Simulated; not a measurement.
Ba4: results and run times by method

Ba4 has 4 atoms, and is taken here as neutral and with spin multiplicity 1. A run at the CCSD(T)/def2-TZVPP level (160 basis functions) took 72 s, on 4 threads of an Arm Neoverse V1, building on an earlier run. Every run below took under five minutes.

Neighbour distances: Ba–Ba 4.46 Å. Single points, run with an electronic-structure code. Settings: no search from other starts; core potential; started from an earlier run. Each run used 4 threads of an Arm Neoverse V1.

Method   Basis                       Energy (hartree)  Correlation energy (hartree)  HOMO–LUMO gap (eV)  Wall time  Notes
BLYP     def2-TZVP (160 functions)   −101.76944        –                             0.55                3.1 s
PBE      def2-TZVP (160 functions)   −101.95735        –                             0.50                2.7 s      also forces
B97M-V   def2-TZVP (160 functions)   −101.92871        –                             0.52                18 s
r²SCAN   def2-TZVP (160 functions)   −101.89220        –                             0.61                6.5 s
BHLYP    def2-TZVP (160 functions)   −101.53918        –                             2.44                4.0 s
PBE0     def2-TZVP (160 functions)   −101.86628        –                             1.45                2.6 s
r²SCAN0  def2-TZVP (160 functions)   −101.78780        –                             1.48                6.5 s
MP2      def2-TZVP (160 functions)   −101.07751        −0.69954                      –                   2.0 s      no frozen orbitals
RPA@PBE  def2-TZVP (160 functions)   −101.48047        −1.13740                      –                   6.5 s      no frozen orbitals
CCSD(T)  def2-TZVPP (160 functions)  −101.15561        −0.77764                      –                   72 s       no frozen orbitals

No ratio to PBE/def2-TZVP is drawn for the higher levels, since the runs differ in settings.

The CCSD(T)/def2-TZVPP run was launched with:
    dft run in.yaml --threads 4 --pin off --events-out ev --progress --plain --max-ram 3916MiB

Each time is the wall time of a single run on a host shared with other jobs, which makes it rough. The program was a development build of December 2026, and later builds may differ in speed. The results hold for the settings shown, and need not be converged.
